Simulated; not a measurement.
# Timings for ZnBSnSiH3: HF and r²SCAN

ZnBSnSiH3 has 7 atoms, and is taken here as neutral and with spin multiplicity 1. A run at the r²SCAN-D4/def2-SVP level (104 basis functions) took 2.9 s, on 2 threads of an Arm Neoverse V2.

Neighbour distances include: Zn–Sn 3.19 Å, Sn–Si 2.48 Å, Zn–Si 2.55 Å, B–Si 1.89 Å. Single points, computed with an electronic-structure code. Each run used 2 threads of an Arm Neoverse V2.

| Method | Basis | Energy (hartree) | HOMO–LUMO gap (eV) | Wall time | Notes |
| --- | --- | --- | --- | --- | --- |
| r²SCAN-D4 | def2-SVP (104 functions) | −2309.40217 | 1.90 | 2.9 s | no search from other starts; core potential |
| HF | STO-3G (62 functions) | −8032.14405 | – | 6.6 s |  |

No cost ratio is given, since the runs differ in settings.

The r²SCAN-D4/def2-SVP run was launched with `dft run input.yaml --threads 2 --pin off --max-ram 4350MiB --events-out events.jsonl --progress --plain --runs-dir runs`.

Each time is the wall time of a single run on a host shared with other jobs, which makes it rough. The times of the program are those of a development build of December 2026. Unless noted, its times include a search for a lower state from other starts. Results belong to these settings; their convergence is not shown here.
